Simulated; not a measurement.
# Ru4: results and run times by method

Ru4 has 4 atoms, and is taken here with a charge of +1 and with spin multiplicity 4, which need not be its ground state. A run at the RPA@PBE/def2-TZVP level (160 basis functions) took 23 s, on 2 threads of an Arm Neoverse V1, building on an earlier run.

Neighbour distances: Ru–Ru 2.28 to 2.77 Å. Single points, run with an electronic-structure code. Settings: unrestricted; no search from other starts; started from an earlier run. Each one ran with 2 threads of an Arm Neoverse V1.

| Method | Basis | Energy (hartree) | Correlation energy (hartree) | Wall time | Notes |
| --- | --- | --- | --- | --- | --- |
| PBE-D4 | def2-TZVP (160 functions) | −379.48853 | – | 27 s | core potential |
| revPBE-D4 | def2-TZVP (160 functions) | −379.63293 | – | 28 s | core potential |
| r²SCAN-D4 | def2-TZVP (160 functions) | −379.48320 | – | 81 s | core potential |
| HF | STO-3G (108 functions) | −17590.73255 | – | 2.4 min |  |
| CAM-B3LYP-D4 | def2-TZVP (160 functions) | −379.02317 | – | 2.1 min | core potential |
| PBE0-D4 | def2-TZVP (160 functions) | −379.20337 | – | 62 s | core potential |
| r²SCANh-D4 | def2-TZVP (160 functions) | −379.36274 | – | 2.0 min | core potential |
| B2PLYP | def2-TZVP (160 functions) | −378.73468 | – | 1.8 min | no frozen orbitals; core potential |
| MP2 | def2-TZVP (160 functions) | −377.80086 | −1.74743 | 28 s | no frozen orbitals; core potential |
| RPA@PBE | def2-TZVP (160 functions) | −378.55661 | −2.94564 | 23 s | no frozen orbitals; core potential |

No ratio to PBE-D4/def2-TZVP is drawn for the higher levels, because of a start from an earlier run. ⟨S²⟩ of the unrestricted determinant reaches 10.62, against 3.75 for a pure spin state.

The RPA@PBE/def2-TZVP run was launched with `dft run in.yaml --threads 2 --pin off --events-out ev --progress --plain --max-ram 4352MiB`.

Each time is the wall time of a single run on a host shared with other jobs, which makes it rough. The program was a development build of December 2026, and later builds may differ in speed. Results belong to these settings; their convergence is not shown here.
